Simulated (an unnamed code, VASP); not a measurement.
# How long does r²SCAN take for CrTlO2?

The system is a crystal of composition CrTlO2. A run at the r²SCAN level (8 atoms, 8×8×8 k mesh) needed 34 min in VASP, with 1 MPI rank on an AMD EPYC (Zen 5).

Cell: 8 atoms, space group R-3m, edges of 6.001, 6.001 and 12.001 Å, angles of 30.4°, 12.29 Å³ per atom. Single point with forces, stress and populations, computed with the unnamed code. Settings: plane waves to 420 eV with PAW; a 7×7×4 k mesh; spin-polarised; total moment held; LDA. Result: no gap, pressure −9.7 GPa, largest force 3.109 eV/Å.

The forces show that the atoms are well away from equilibrium.

Another cell: 8 atoms, space group R-3m, edges of 5.433, 5.433 and 5.624 Å, angles of 61.1°, 90° and 60°, 14.92 Å³ per atom. Single point with forces and stress, run with VASP 6.6.1. Settings: plane waves to 660 eV with PAW (Cr_pv, O, Tl_d); an 8×8×8 k mesh; no spin polarisation. r²SCAN took 34 min with 1 MPI rank on an AMD EPYC (Zen 5). Result: no gap, pressure 17.3 GPa, largest force 1.174 eV/Å.

The forces show that the atoms are well away from equilibrium. The time of r²SCAN includes a first step with PBE, which took 8.0 min.

Each step of the r²SCAN run was launched with `mpirun -np 1 vasp_std > vasp.out`.

Each time is the wall time of a single run on a shared host, where other jobs can slow it. Results belong to these settings; their convergence is not shown here.
